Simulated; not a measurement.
The cost of calculations on C6H2I2OS

C6H2I2OS (SMILES O=C1C=C(I)C(=CI)C1=S) has 12 atoms, and is taken here as neutral and with spin multiplicity 1. A run at the PBE0-D4/def2-TZVP level (366 basis functions) took 7.8 s, on 8 threads of an Intel Xeon Platinum 8375C (Ice Lake). Every run below took under ten seconds.

Neighbour distances include: C–I 2.07 to 2.09 Å, C–S 1.62 Å, C–O 1.20 Å, C–C 1.34 to 1.50 Å. Single points, run with an electronic-structure code. Hardware for each run: 8 threads of an AMD EPYC 7R43 (Zen 3).

Method     Basis                     Energy (hartree)  HOMO–LUMO gap (eV)  Wall time  Notes
r²SCAN-D4  def2-SVP (178 functions)  −1298.28508       1.50                2.8 s      no search from other starts; core potential
HF         STO-3G (100 functions)    −14393.88971      –                   1.8 s

No ratio is drawn from the two times, since the runs differ in settings.

Another geometry was used too. Neighbour distances include: C–I 2.07 to 2.09 Å, C–S 1.62 Å, C–O 1.21 Å, C–C 1.36 to 1.54 Å. Single point, run with an electronic-structure code. Settings: def2-TZVP (366 functions); core potential. PBE0-D4 took 7.8 s on 8 threads of an Intel Xeon Platinum 8375C (Ice Lake). Result: energy −1298.29041 hartree.

The PBE0-D4/def2-TZVP run was launched with:
    dft run input.yaml --threads 8 --pin off --max-ram 13920MiB --events-out events.jsonl --progress --plain --runs-dir runs

Times are wall-clock times, each measured once on a shared host, where other jobs can slow it. The times of the program are those of a development build of December 2026. Unless noted, its times include a search for a lower state from other starts. The results hold for the settings shown, and need not be converged.
